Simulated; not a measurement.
# C2Na2S at 2 levels of theory: results, times and hardware

C2Na2S has 5 atoms, and is taken here as neutral and with spin multiplicity 3, which need not be its ground state. A run at the r²SCAN-D4/def2-SVP level (76 basis functions) took 4.2 s, on 2 threads of an Arm Neoverse V1. Every run below took under ten seconds.

Neighbour distances include: Na–S 3.23 Å, C–S 1.66 Å, Na–Na 2.97 Å, Na–C 2.37 to 2.58 Å. Single points, run with an electronic-structure code. Settings: unrestricted. Each one ran with 2 threads of an Arm Neoverse V1.

| Method | Basis | Energy (hartree) | Wall time | Notes |
| --- | --- | --- | --- | --- |
| r²SCAN-D4 | def2-SVP (76 functions) | −798.48205 | 4.2 s | no search from other starts |
| HF | STO-3G (37 functions) | −787.41689 | 0.87 s |  |

No ratio is drawn from the two times, since the runs differ in settings.

The r²SCAN-D4/def2-SVP run was launched with `dft run input.yaml --threads 2 --pin off --max-ram 4350MiB --events-out events.jsonl --progress --plain --runs-dir runs`.

Times are wall-clock times, each measured once on a shared host, where other jobs can slow it. The program was a development build of December 2026, and later builds may differ in speed. Unless noted, its times include a search for a lower state from other starts. Results belong to these settings; their convergence is not shown here.
